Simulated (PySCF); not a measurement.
What TPSS and r²SCAN cost for C2LaN2

C2LaN2 has 5 atoms, and is taken here as neutral and with spin multiplicity 1. A run at the r²SCAN level (87 basis functions) took 5.3 s in PySCF, on 2 threads of an Arm Neoverse V1, building on an earlier run. Every run below took under ten seconds.

Neighbour distances: La–C 2.62 Å, C–N 1.17 Å. Single points with forces, computed with PySCF 2.14.0. Settings: La lcecp-0-SVP with ECP47, C def2-SVP, N def2-SVP (87 functions); density fitting; one f electron in the core, outside the multiplicity; started from an earlier run. Each run used 2 threads of an Arm Neoverse V1.

Method  Energy (hartree)  HOMO–LUMO gap (eV)  Dipole (D)  Wall time
TPSS    −211.69609        3.79                8.09        5.4 s
r²SCAN  −211.55461        4.48                8.26        5.3 s

No ratio is drawn from the two times, because of a start from an earlier run.

The r²SCAN run was launched with:
    OMP_NUM_THREADS=2 python run.py

Each time is the wall time of a single run on a shared host, where other jobs can slow it. Results belong to these settings; their convergence is not shown here.
